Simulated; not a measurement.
# The cost of calculations on C2H11GeN

C2H11GeN has 15 atoms, and is taken here as neutral and with spin multiplicity 1. A geometry optimisation at the B3LYP-D4/def2-SVP level (129 basis functions) needed 32 s, on 4 threads of an Intel Xeon 6975P-C (Granite Rapids).

Neighbour distances at the start include: Ge–C 1.97 Å, C–N 1.45 Å, Ge–H 1.54 to 1.55 Å, N–H 1.02 Å. No bond of normal length joins CH6Ge and CH5N, which come within 2.11 Å. Geometry optimisation, run with an electronic-structure code. Settings: def2-SVP (129 functions). B3LYP-D4 took 32 s on 4 threads of an Intel Xeon 6975P-C (Granite Rapids). Result: energy −2214.27200 hartree, dipole 2.14 D.

Neighbour distances at the start include: Ge–C 1.96 Å, C–N 1.44 Å, Ge–H 1.52 to 1.54 Å, N–H 1.00 to 1.01 Å. No bond of normal length joins CH6Ge and CH5N, which come within 1.93 Å. Geometry optimisation, computed with an electronic-structure code. Settings: def2-SVP (129 functions). HF took 48 s on 2 threads of an Intel Xeon Platinum 8259CL (Cascade Lake). Result: energy −2211.57491 hartree, dipole 1.70 D.

The B3LYP-D4 run was launched with `dft run input.yaml --threads 4 --pin off --max-ram 5120MiB --backend cpu --events-out ev --progress --plain --runs-dir out`.

Times are wall-clock times, each measured once on a shared host, where other jobs can slow it. The times of the program are those of a development build of December 2026. Unless noted, its times include a search for a lower state from other starts. The results hold for the settings shown, and need not be converged.
